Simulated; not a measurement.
# How long does r²SCAN take for GaB2SiH4Cl?

GaB2SiH4Cl has 9 atoms, and is taken here as neutral and with spin multiplicity 1. A run at the r²SCAN-D4/def2-SVP level (116 basis functions) finished in 2.4 s, on 2 threads of an Intel Xeon Platinum 8259CL (Cascade Lake). Every run below took under ten seconds.

Neighbour distances include: Ga–Cl 2.19 Å, B–Si 1.88 Å, B–B 1.52 Å, Si–H 1.48 to 1.50 Å. No bond of normal length joins B2SiH4 and GaCl, which come within 2.64 Å. Single points, computed with an electronic-structure code. Each run used 2 threads of an Intel Xeon Platinum 8259CL (Cascade Lake).

| Method | Basis | Energy (hartree) | HOMO–LUMO gap (eV) | Wall time | Notes |
| --- | --- | --- | --- | --- | --- |
| r²SCAN-D4 | def2-SVP (116 functions) | −2725.97880 | 2.16 | 2.4 s | no search from other starts |
| HF | STO-3G (50 functions) | −2691.97191 | – | 1.2 s |  |

No cost ratio is given, since the runs differ in settings.

The r²SCAN-D4/def2-SVP run was launched with `dft run input.yaml --threads 2 --pin off --max-ram 4350MiB --events-out events.jsonl --progress --plain --runs-dir runs`.

Each time is the wall time of a single run on a shared host, where other jobs can slow it. The times of the program are those of a development build of December 2026. Unless noted, its times include a search for a lower state from other starts. Results belong to these settings; their convergence is not shown here.
